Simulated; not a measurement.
# How long does PBE0 take for Sn2Cl3?

Sn2Cl3 has 5 atoms, and is taken here with a charge of −1 and with spin multiplicity 1. A run at the PBE0-D4/def2-TZVPD level (250 basis functions) finished in 9.0 s, on 4 threads of an AMD EPYC 7B13 (Zen 3). Every run below took under ten seconds.

Neighbour distances: Sn–Cl 2.42 to 2.68 Å. Single points, run with an electronic-structure code. Settings: def2-TZVPD (250 functions); no search from other starts; core potential. Hardware for each run: 4 threads of an AMD EPYC 7B13 (Zen 3).

| Method | Energy (hartree) | HOMO–LUMO gap (eV) | Wall time | Notes |
| --- | --- | --- | --- | --- |
| PBE-D4 | −1808.91369 | – | 2.9 s | started from an earlier run |
| r²SCAN-D4 | −1809.53228 | – | 6.5 s | started from an earlier run |
| PBE0-D4 | −1809.02419 | 0.85 | 9.0 s |  |

No ratio to PBE-D4 is drawn for r²SCAN-D4 or PBE0-D4, because of different settings or a start from an earlier run. The highest filled level lies above zero in at least one run, where the extra charge is then held only by the finite basis.

The PBE0-D4 run was launched with `dft run in.yaml --threads 4 --pin off --events-out ev --progress --plain --max-ram 4787MiB`.

Each time is the wall time of a single run on a host shared with other jobs, which makes it rough. The program was a development build of December 2026, and later builds may differ in speed. The results hold for the settings shown, and need not be converged.
